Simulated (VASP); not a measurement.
# Na2C2O5: results and run times by method

The system is a crystal of composition Na2C2O5. A run at the r²SCAN level (18 atoms, 7×4×2 k mesh) needed 14 min in VASP, with 1 MPI rank on an Intel Xeon.

Cell: 18 atoms, space group P2_1, edges of 2.906, 5.422 and 9.687 Å, angles of 90°, 95° and 90°, 8.45 Å³ per atom. Single points with forces and stress, computed with VASP 6.6.1. Settings: a 7×4×2 k mesh; no spin polarisation. Each one ran with 1 MPI rank on an Intel Xeon.
- PBE (plane waves to 600 eV with PAW (C, Na_pv, O)): 5.1 min; gap 4.54 eV, pressure 26.5 GPa, largest force 0.370 eV/Å
- r²SCAN (plane waves to 580 eV with PAW (C, Na_pv, O); also field gradients): 14 min; gap 5.11 eV, pressure 20.3 GPa, largest force 0.119 eV/Å

No ratio is drawn from the two times, since the runs differ in settings. The time of r²SCAN includes a first step with PBE, which took 4.4 min.

Each step of the r²SCAN run was launched with `mpirun -np 1 vasp_std > vasp.out`.

Each time is the wall time of a single run on a host shared with other jobs, which makes it rough. Gaps are read on the k mesh, which can miss the band edges. Results belong to these settings; their convergence is not shown here.
